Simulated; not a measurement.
# Timings for SiN2S: HF and r²SCAN

SiN2S (SMILES [Si]=NN=S) has 4 atoms, and is taken here as neutral and with spin multiplicity 3, which need not be its ground state. A run at the r²SCAN-D4/def2-SVP level (64 basis functions) took 1.7 s, on 1 thread of an Intel Xeon 6975P-C (Granite Rapids). Every run below took under ten seconds.

Neighbour distances: N–S 1.55 Å, Si–N 1.63 Å, N–N 1.23 Å. Single points, run with an electronic-structure code. Settings: unrestricted. Each one ran with 1 thread of an Intel Xeon 6975P-C (Granite Rapids).

| Method | Basis | Energy (hartree) | Wall time | Notes |
| --- | --- | --- | --- | --- |
| r²SCAN-D4 | def2-SVP (64 functions) | −796.68500 | 1.7 s | no search from other starts |
| HF | STO-3G (28 functions) | −786.13216 | 0.38 s |  |

No cost ratio is given, since the runs differ in settings. ⟨S²⟩ of the unrestricted determinant reaches 2.29, against 2.00 for a pure spin state.

The r²SCAN-D4/def2-SVP run was launched with `dft run input.yaml --threads 1 --pin off --max-ram 2610MiB --events-out events.jsonl --progress --plain --runs-dir runs`.

Times are wall-clock times, each measured once on a shared host, where other jobs can slow it. The times of the program are those of a development build of December 2026. Unless noted, its times include a search for a lower state from other starts. The results hold for the settings shown, and need not be converged.
